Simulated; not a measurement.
# The cost of calculations on BGeNH

BGeNH has 4 atoms, and is taken here as neutral and with spin multiplicity 6, which need not be its ground state. A run at the CCSDT(Q)/cc-pVDZ level (60 basis functions) finished in 2.2 min, on 1 thread of an Arm Neoverse N1.

Neighbour distances: Ge–N 1.94 Å, B–Ge 2.14 Å, B–N 1.35 Å, B–H 1.18 Å. Single points, run with an electronic-structure code. Settings: cc-pVDZ (60 functions). Each one ran with 1 thread of an Arm Neoverse N1.

| Method | Energy (hartree) | Correlation energy (hartree) | Dipole (D) | Wall time | Notes |
| --- | --- | --- | --- | --- | --- |
| LDA | −2152.91024 | – | – | 9.5 s | unrestricted |
| PBE | −2156.40244 | – | – | 17 s | unrestricted |
| r²SCAN | −2156.77260 | – | 2.05 | 22 s | unrestricted; also forces |
| HF | −2154.77550 | – | – | 5.5 s | unrestricted |
| B3LYP | −2156.86528 | – | – | 11 s | unrestricted |
| HSE06 | −2156.46348 | – | – | 11 s | unrestricted |
| ωB97M-V | −2156.67324 | – | 1.97 | 27 s | unrestricted; also forces |
| B2PLYP | −2156.31767 | – | – | 8.5 s | 16 frozen orbitals; unrestricted |
| MP2 | −2155.00211 | −0.22661 | – | 6.5 s | 16 frozen orbitals; unrestricted; also forces |
| RPA@PBE | −2155.17315 | −0.43202 | – | 26 s | 16 frozen orbitals; unrestricted |
| SC-NEVPT2(13,11) | −2154.99534 | – | – | 40 s | frozen core; restricted open-shell |
| CCSD(T) | −2155.04861 | −0.27311 | – | 34 s | 16 frozen orbitals; unrestricted; also forces |
| CCSDT(Q) | −2155.05086 | −0.27535 | – | 2.2 min | 16 frozen orbitals; unrestricted |

No ratio to PBE is drawn for the higher levels, because of different settings or searches for a lower state. CCSDT(Q) lies 2.25 millihartree below CCSD(T).

The CCSDT(Q) run was launched with `dft run in.yaml --threads 1 --pin off --events-out ev --progress --plain --max-ram 2393MiB`.

Each time is the wall time of a single run on a shared host, where other jobs can slow it. The times of the program are those of a development build of December 2026. Unless noted, its times include a search for a lower state from other starts. Results belong to these settings; their convergence is not shown here.
